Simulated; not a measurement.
# CH11PSSi3: results and run times by method

CH11PSSi3 (SMILES C[SiH2]S[SiH]([SiH3])P) has 17 atoms, and is taken here as neutral and with spin multiplicity 1. A run at the CCSD(T)/def2-SVP level (159 basis functions) took 30 s, on 4 threads of an Arm Neoverse V1. Every run below took under a minute.

Neighbour distances include: Si–S 2.17 to 2.18 Å, Si–P 2.28 Å, Si–Si 2.35 Å, Si–C 1.88 Å. Single points, computed with an electronic-structure code. Hardware for each run: 4 threads of an Arm Neoverse V1.

| Method | Basis | Energy (hartree) | Correlation energy (hartree) | Wall time | Notes |
| --- | --- | --- | --- | --- | --- |
| MP2 | def2-TZVPP (395 functions) | −1650.36750 | −0.89069 | 15 s | 26 frozen orbitals |
| CCSD(T) | def2-SVP (159 functions) | −1649.69306 | −0.82718 | 30 s | 26 frozen orbitals |

No ratio is drawn from the two times, since the runs differ in settings.

Another geometry was used too. Neighbour distances include: Si–S 2.15 to 2.17 Å, Si–P 2.25 Å, Si–Si 2.33 Å, Si–C 1.89 Å. Single point, computed with an electronic-structure code. Settings: def2-SVP (159 functions); no search from other starts. r²SCAN-D4 took 3.3 s on 4 threads of an Arm Neoverse V1. Result: energy −1652.11295 hartree.

The CCSD(T)/def2-SVP run was launched with `dft run input.yaml --threads 4 --pin off --max-ram 7830MiB --events-out events.jsonl --progress --plain --runs-dir runs`.

Each time is the wall time of a single run on a shared host, where other jobs can slow it. The program was a development build of December 2026, and later builds may differ in speed. Unless noted, its times include a search for a lower state from other starts. The results hold for the settings shown, and need not be converged.
